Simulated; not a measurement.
# C4H8GeSi at 3 levels of theory: results, times and hardware

C4H8GeSi (SMILES C#[C][GeH2][SiH2]C=C) has 14 atoms, and is taken here as neutral and with spin multiplicity 1. A run at the CCSD(T)/def2-SVP level (146 basis functions) needed 78 s, on 2 threads of an Intel Xeon at 2.5 GHz (Skylake/Cascade Lake).

Neighbour distances include: Ge–Si 2.40 Å, Ge–C 1.91 Å, Si–C 1.88 Å, C–C 1.23 to 1.35 Å. Single points, computed with an electronic-structure code. Each run used 2 threads of an Intel Xeon at 2.5 GHz (Skylake/Cascade Lake).

| Method | Basis | Energy (hartree) | Correlation energy (hartree) | Wall time | Notes |
| --- | --- | --- | --- | --- | --- |
| MP2 | def2-TZVPP (326 functions) | −2521.42209 | −1.00892 | 50 s | 18 frozen orbitals |
| CCSD(T) | def2-SVP (146 functions) | −2520.81257 | −0.93973 | 78 s | 18 frozen orbitals |

No cost ratio is given, since the runs differ in settings.

Another geometry was used too. Neighbour distances include: Ge–Si 2.34 Å, Ge–C 1.90 Å, Si–C 1.88 Å, C–C 1.20 to 1.32 Å. Single point, run with an electronic-structure code. Settings: def2-SVP (146 functions); no search from other starts. r²SCAN-D4 took 6.0 s on 2 threads of an Intel Xeon at 2.5 GHz (Skylake/Cascade Lake). Result: energy −2523.03578 hartree, HOMO–LUMO gap 5.61 eV.

The CCSD(T)/def2-SVP run was launched with `dft run input.yaml --threads 2 --pin off --max-ram 5220MiB --events-out events.jsonl --progress --plain --runs-dir runs`.

Each time is the wall time of a single run on a host shared with other jobs, which makes it rough. The times of the program are those of a development build of December 2026. Unless noted, its times include a search for a lower state from other starts. Results belong to these settings; their convergence is not shown here.
